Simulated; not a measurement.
# C2H3NSi: results and run times by method

C2H3NSi has 7 atoms, and is taken here as neutral and with spin multiplicity 1. A run at the CCSD(T)/def2-TZVPP level (177 basis functions) needed 17 s, on 2 threads of an Intel Xeon 6975P-C (Granite Rapids). Every run below took under a minute.

Neighbour distances include: Si–N 1.90 Å, Si–C 1.66 Å, C–N 1.15 Å, Si–H 1.47 Å. Single points, computed with an electronic-structure code. Settings: def2-TZVPP (177 functions). Each run used 2 threads of an Intel Xeon 6975P-C (Granite Rapids).
- PBE-D4: 1.0 s; energy −421.83062 hartree
- r²SCAN-D4: 1.7 s; energy −422.02957 hartree
- B3LYP-D4: 1.6 s; energy −422.16389 hartree
- PBE0-D4: 1.8 s; energy −421.84465 hartree, HOMO–LUMO gap 3.32 eV
- ωB97M-V: 3.9 s; energy −422.05272 hartree
- CCSD(T) (8 frozen orbitals): 17 s; energy −421.40797 hartree, correlation energy −0.69371 hartree

With matching settings and hardware, r²SCAN-D4 took about 1.7 times as long as PBE-D4, ωB97M-V about 3.9 times and CCSD(T) about 17 times.

The CCSD(T) run was launched with `dft run in.yaml --threads 2 --pin off --events-out ev --progress --plain --max-ram 4352MiB`.

Times are wall-clock times, each measured once on a shared host, where other jobs can slow it. The times of the program are those of a development build of December 2026. Unless noted, its times include a search for a lower state from other starts. Results belong to these settings; their convergence is not shown here.
